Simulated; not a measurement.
# How long does r²SCAN take for GaBr2?

The system is a periodic cell of composition GaBr2. A relaxation of cell and atoms at the r²SCAN level (24 atoms, 4×2×2 k mesh) needed 12 min, on 4 threads of an Intel Xeon at 2.5 GHz (Skylake/Cascade Lake).

Starting cell: 24 atoms, space group Pnna, edges of 7.615, 10.050 and 10.222 Å, angles of 90°, 32.59 Å³ per atom. Relaxations of cell and atoms, computed with an electronic-structure code. Settings: a 4×2×2 k mesh; no spin polarisation.

| Method | Basis | Relaxed volume (Å³/atom) | Gap (eV) | Wall time | Hardware |
| --- | --- | --- | --- | --- | --- |
| PBE | PAW, 420 eV | 38.22 | 3.11 | 3.5 min | 4 threads, Arm Neoverse V2 |
| r²SCAN | PAW, 500 eV | 32.88 | 3.43 | 12 min | 4 threads, Intel Xeon at 2.5 GHz (Skylake/Cascade Lake) |

No ratio is drawn from the two times, since the runs differ in hardware and settings.

The r²SCAN run was launched with `dft run input.yaml --threads 4 --pin off --max-ram 8192MiB --backend cpu --events-out ev --progress --plain --runs-dir out`.

Each time is the wall time of a single run on a shared host, where other jobs can slow it. The program was a development build of December 2026, and later builds may differ in speed. Gaps are read on the k mesh, which can miss the band edges. Results belong to these settings; their convergence is not shown here.
